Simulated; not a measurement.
Timings for C8H10F4O4: PBE and PBE0

C8H10F4O4 (SMILES CC(C)OC(=O)C(=O)OCC(F)(F)C(F)F) has 26 atoms, and is taken here as neutral and with spin multiplicity 3, which need not be its ground state. A run at the PBE0-D4/def2-SVP level (274 basis functions) took 21 s, on 4 threads of an Arm Neoverse V2. Every run below took under a minute.

Neighbour distances: C–F 1.35 to 1.36 Å, C–O 1.20 to 1.46 Å, C–C 1.51 to 1.54 Å, C–H 1.10 Å. Single points, run with an electronic-structure code. Settings: def2-SVP (274 functions); unrestricted; no search from other starts. Hardware for each run: 4 threads of an Arm Neoverse V2.

Method   Energy (hartree)  Wall time  Notes
PBE-D4   −1009.22256       10 s       started from an earlier run
PBE0-D4  −1009.22650       21 s

No cost ratio is given, since the runs differ in settings.

The PBE0-D4 run was launched with:
    dft run in.yaml --threads 4 --pin off --events-out ev --progress --plain --max-ram 6963MiB

Each time is the wall time of a single run on a shared host, where other jobs can slow it. The times of the program are those of a development build of December 2026. Results belong to these settings; their convergence is not shown here.
